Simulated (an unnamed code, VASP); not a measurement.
# Timings for Cr: PBE and more

The system is a crystal of composition Cr. A run at the HSE06 level (1 atom, 8×8×8 k mesh) finished in VASP, with 1 MPI rank on an Intel Xeon Platinum 8375C (Ice Lake).

Starting cell: 4 atoms, space group P6_3/mmc, edges of 2.569, 2.569 and 8.391 Å, angles of 90°, 90° and 120°, 11.99 Å³ per atom. Relaxations of cell and atoms, computed with the unnamed code. Further output: fields on a grid. Settings: a 14×14×4 k mesh.

| Method | Basis | Relaxed volume (Å³/atom) | Gap (eV) | Wall time | Hardware | Notes |
| --- | --- | --- | --- | --- | --- | --- |
| BLYP | PAW (another set), 420 eV | 12.31 | none | 33 s | 2 threads, Arm Neoverse V1 | no spin polarisation |
| PBE | PAW (another set), 420 eV | 11.90 | none | 4.4 min | 1 thread, Intel Xeon Platinum 8259CL (Cascade Lake) | spin-polarised |
| r²SCAN | PAW (another set), 500 eV | 11.67 | none | 3.1 min | 1 thread, Intel Xeon Platinum 8259CL (Cascade Lake) | no spin polarisation |

No ratio to PBE is drawn for r²SCAN, since the runs differ in settings.

Another cell: 1 atom, space group Fm-3m, edges of 2.563 Å, angles of 60°, 11.90 Å³ per atom. Single points, computed with VASP 6.6.1. Settings: an 8×8×8 k mesh; no spin polarisation. Each one ran with 1 MPI rank on an Intel Xeon Platinum 8375C (Ice Lake).

| Method | Basis | Gap (eV) | Pressure (GPa) | Notes |
| --- | --- | --- | --- | --- |
| PBE | PAW (Cr_pv), 500 eV | none | 0.1 |  |
| HSE06 | PAW (Cr_pv), 400 eV | none | −12.6 | also fields on a grid |

Each step of the HSE06 run was launched with `mpirun -np 1 vasp_std > vasp.out`.

Times are wall-clock times, each measured once on a host shared with other jobs, which makes it rough. The unnamed code was a development build of December 2026, and later builds may differ in speed. With spin, its times can include a search for a lower state. Some runs may not have reached the lowest state. Results belong to these settings; their convergence is not shown here.
